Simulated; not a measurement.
# C3H7NSeSi2 at 3 levels of theory: results, times and hardware

C3H7NSeSi2 (SMILES C=C[SiH](C#N)[Se][SiH3]) has 14 atoms, and is taken here as neutral and with spin multiplicity 1. A run at the CCSD(T)/def2-SVP level (159 basis functions) finished in 44 s, on 4 threads of an Arm Neoverse V1. Every run below took under a minute.

Neighbour distances include: Si–Se 2.29 to 2.32 Å, Si–C 1.87 Å, C–N 1.17 Å, C–C 1.35 Å. Single points, computed with an electronic-structure code. Each one ran with 4 threads of an Arm Neoverse V1.

| Method | Basis | Energy (hartree) | Correlation energy (hartree) | Wall time | Notes |
| --- | --- | --- | --- | --- | --- |
| MP2 | def2-TZVPP (354 functions) | −3151.13670 | −1.17670 | 16 s | 23 frozen orbitals |
| CCSD(T) | def2-SVP (159 functions) | −3150.33093 | −1.07120 | 44 s | 23 frozen orbitals |

No cost ratio is given, since the runs differ in settings.

Another geometry was used too. Neighbour distances include: Si–Se 2.29 to 2.30 Å, Si–C 1.87 to 1.88 Å, C–N 1.14 Å, C–C 1.32 Å. Single point, run with an electronic-structure code. Settings: def2-SVP (159 functions); no search from other starts. r²SCAN-D4 took 2.1 s on 4 threads of an Arm Neoverse V1. Result: energy −3153.07042 hartree.

The CCSD(T)/def2-SVP run was launched with `dft run input.yaml --threads 4 --pin off --max-ram 7830MiB --events-out events.jsonl --progress --plain --runs-dir runs`.

Times are wall-clock times, each measured once on a host shared with other jobs, which makes it rough. The times of the program are those of a development build of December 2026. Unless noted, its times include a search for a lower state from other starts. Results belong to these settings; their convergence is not shown here.
